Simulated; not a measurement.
# The cost of calculations on CH3Br3NTa

CH3Br3NTa has 9 atoms, and is taken here as neutral and with spin multiplicity 3, which need not be its ground state. A run at the PBE0-D4/def2-TZVP level (264 basis functions) took 66 s, on 4 threads of an Arm Neoverse V2. Every run below took under five minutes.

Neighbour distances: Ta–Br 2.46 Å, Ta–N 1.76 Å, C–N 1.42 Å, C–H 1.10 Å. Single points, run with an electronic-structure code. Settings: def2-TZVP (264 functions); unrestricted; no search from other starts; core potential. Each run used 4 threads of an Arm Neoverse V2.

| Method | Energy (hartree) | Wall time | Notes |
| --- | --- | --- | --- |
| PBE-D4 | −7873.07934 | 34 s | started from an earlier run |
| r²SCAN-D4 | −7874.25057 | 84 s | started from an earlier run |
| PBE0-D4 | −7873.30174 | 66 s |  |

No ratio to PBE-D4 is drawn for r²SCAN-D4 or PBE0-D4, because of different settings or a start from an earlier run.

The PBE0-D4 run was launched with `dft run in.yaml --threads 4 --pin off --events-out ev --progress --plain --max-ram 4787MiB`.

Each time is the wall time of a single run on a shared host, where other jobs can slow it. The times of the program are those of a development build of December 2026. Results belong to these settings; their convergence is not shown here.
